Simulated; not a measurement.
The cost of calculations on RbK2

RbK2 (SMILES [K].[K].[Rb]) has 3 atoms, and is taken here as neutral and with spin multiplicity 4, which need not be its ground state. A geometry optimisation at the B2PLYP/def2-TZVPP level (106 basis functions) finished in 96 s, on 2 threads of an Intel Xeon Platinum 8259CL (Cascade Lake). Every run below took under five minutes.

No bond of normal length joins K, K and Rb, which come within 5.28 Å. Geometry optimisations, computed with an electronic-structure code. Settings: def2-TZVPP (106 functions); unrestricted; core potential. Each one ran with 2 threads of an Intel Xeon Platinum 8259CL (Cascade Lake).

Method     Energy (hartree)  Dipole (D)  Wall time  Notes
PBE-D4     −1223.48955       0.33        57 s
r²SCAN-D4  −1223.84972       0.36        2.1 min
B3LYP-D4   −1223.98267       0.13        74 s
B2PLYP     −1223.52977       –           96 s       10 frozen orbitals

No ratio to PBE-D4 is drawn for r²SCAN-D4, B3LYP-D4 or B2PLYP, because of possibly different numbers of steps.

The B2PLYP run was launched with:
    dft run input.yaml --threads 2 --pin off --max-ram 5120MiB --backend cpu --events-out ev --progress --plain --runs-dir out

Times are wall-clock times, each measured once on a host shared with other jobs, which makes it rough. The times of the program are those of a development build of December 2026. Unless noted, its times include a search for a lower state from other starts. Results belong to these settings; their convergence is not shown here.
